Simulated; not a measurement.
# The cost of calculations on C3H9ErS3

C3H9ErS3 has 16 atoms, and is taken here as neutral and with spin multiplicity 4, which need not be its ground state. A run at the RPA@PBE/def2-SVP level (222 basis functions) finished in 27 s, on 4 threads of an Intel Xeon 6975P-C (Granite Rapids), building on an earlier run.

Neighbour distances include: Er–S 2.54 to 2.57 Å, Er–C 2.84 to 3.26 Å, C–S 1.84 to 1.85 Å, Er–H 2.37 to 2.50 Å. Single points, computed with an electronic-structure code. Settings: unrestricted; no search from other starts; core potential; started from an earlier run. Each run used 4 threads of an Intel Xeon 6975P-C (Granite Rapids).
- PBE-D4 (def2-SVP, 222 functions): 24 s; energy −2328.89723 hartree
- r²SCAN-D4 (def2-TZVP, 354 functions): 3.2 min; energy −2329.49172 hartree
- PBE0-D4 (def2-SVP, 222 functions): 77 s; energy −2328.76581 hartree
- PBE-QIDH (def2-TZVP, 354 functions; 22 frozen orbitals): 3.3 min; energy −2328.34727 hartree
- MP2 (def2-SVP, 222 functions; 22 frozen orbitals): 25 s; energy −2325.46391 hartree, correlation energy −1.92213 hartree
- RPA@PBE (def2-SVP, 222 functions; 22 frozen orbitals): 27 s; energy −2326.16247 hartree, correlation energy −2.88100 hartree

No ratio to PBE-D4/def2-SVP is drawn for the higher levels, because of different settings or a start from an earlier run.

The RPA@PBE/def2-SVP run was launched with `dft run in.yaml --threads 4 --pin off --events-out ev --progress --plain --max-ram 9574MiB`.

Each time is the wall time of a single run on a shared host, where other jobs can slow it. The times of the program are those of a development build of December 2026. Results belong to these settings; their convergence is not shown here.
